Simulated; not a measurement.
# Timings for MgPNHF: HF and r²SCAN

MgPNHF has 5 atoms, and is taken here as neutral and with spin multiplicity 1. A run at the r²SCAN-D4/def2-SVP level (69 basis functions) took 3.3 s, on 1 thread of an Intel Xeon at 2.5 GHz (Skylake/Cascade Lake). Every run below took under ten seconds.

Neighbour distances include: Mg–P 2.75 Å, P–N 1.47 Å, Mg–F 1.80 Å, Mg–N 2.09 Å. Single points, computed with an electronic-structure code. Hardware for each run: 1 thread of an Intel Xeon at 2.5 GHz (Skylake/Cascade Lake).
- r²SCAN-D4 (def2-SVP, 69 functions; no search from other starts): 3.3 s; energy −696.22652 hartree
- HF (STO-3G, 29 functions): 0.63 s; energy −686.35532 hartree

No ratio is drawn from the two times, since the runs differ in settings.

The r²SCAN-D4/def2-SVP run was launched with `dft run input.yaml --threads 1 --pin off --max-ram 2610MiB --events-out events.jsonl --progress --plain --runs-dir runs`.

Each time is the wall time of a single run on a shared host, where other jobs can slow it. The times of the program are those of a development build of December 2026. Unless noted, its times include a search for a lower state from other starts. Results belong to these settings; their convergence is not shown here.
